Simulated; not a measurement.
The cost of calculations on CH7B2NOSi

CH7B2NOSi (SMILES BB[SiH](O)C=N) has 13 atoms, and is taken here as neutral and with spin multiplicity 1. A run at the CCSD(T)/def2-TZVPP level (295 basis functions) needed 16 min, on 4 threads of an Arm Neoverse V1.

Neighbour distances include: Si–O 1.64 Å, Si–C 1.90 Å, B–Si 2.01 Å, C–N 1.27 Å. Single points, run with an electronic-structure code. Hardware for each run: 4 threads of an Arm Neoverse V1.

Method     Basis                       Energy (hartree)  Correlation energy (hartree)  HOMO–LUMO gap (eV)  Dipole (D)  Wall time  Notes
PBE-D4     def2-TZVPP (295 functions)  −511.11499        –                             3.08                2.81        3.3 s      also forces
r²SCAN-D4  def2-TZVPP (295 functions)  −511.39291        –                             3.58                2.82        6.0 s      also forces
B3LYP-D4   def2-TZVPP (295 functions)  −511.60038        –                             4.92                2.88        6.5 s      also forces
PBE0-D4    def2-TZVPP (295 functions)  −511.16145        –                             5.28                –           3.9 s
ωB97X-V    def2-TZVPP (295 functions)  −511.43429        –                             9.80                –           11 s
B2PLYP     def2-TZVPP (295 functions)  −511.24307        –                             –                   –           8.0 s      10 frozen orbitals
MP2        def2-QZVPP (565 functions)  −510.62525        −0.97661                      –                   –           36 s       10 frozen orbitals
CCSD(T)    def2-TZVPP (295 functions)  −510.63549        −1.00619                      –                   –           16 min     10 frozen orbitals

On like hardware and at like settings, r²SCAN-D4/def2-TZVPP took about 1.8 times as long as PBE-D4/def2-TZVPP, and B3LYP-D4/def2-TZVPP about 2.0 times. No ratio to PBE-D4/def2-TZVPP is drawn for the other higher levels, since the runs differ in settings.

The CCSD(T)/def2-TZVPP run was launched with:
    dft run in.yaml --threads 4 --pin off --events-out ev --progress --plain --max-ram 10444MiB

Each time is the wall time of a single run on a shared host, where other jobs can slow it. The program was a development build of December 2026, and later builds may differ in speed. Unless noted, its times include a search for a lower state from other starts. The results hold for the settings shown, and need not be converged.
